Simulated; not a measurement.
# C2BFLi at 2 levels of theory: results, times and hardware

C2BFLi (SMILES [Li][C]1=[C]B1F) has 5 atoms, and is taken here as neutral and with spin multiplicity 2. A run at the CCSD(T)/def2-SVP level (65 basis functions) finished in 5.1 s, on 1 thread of an Arm Neoverse V1. Every run below took under ten seconds.

Neighbour distances: B–F 1.32 Å, C–C 1.35 Å, B–C 1.48 to 1.52 Å, Li–C 1.93 Å. Single points, computed with an electronic-structure code. Settings: unrestricted. Hardware for each run: 1 thread of an Arm Neoverse V1.

| Method | Basis | Energy (hartree) | Correlation energy (hartree) | Wall time | Notes |
| --- | --- | --- | --- | --- | --- |
| MP2 | def2-TZVPP (143 functions) | −207.98466 | −0.65461 | 3.6 s | 4 frozen orbitals |
| CCSD(T) | def2-SVP (65 functions) | −207.61959 | −0.53364 | 5.1 s | 4 frozen orbitals |

No cost ratio is given, since the runs differ in settings.

The CCSD(T)/def2-SVP run was launched with `dft run input.yaml --threads 1 --pin off --max-ram 2610MiB --events-out events.jsonl --progress --plain --runs-dir runs`.

Each time is the wall time of a single run on a host shared with other jobs, which makes it rough. The times of the program are those of a development build of December 2026. Unless noted, its times include a search for a lower state from other starts. Results belong to these settings; their convergence is not shown here.
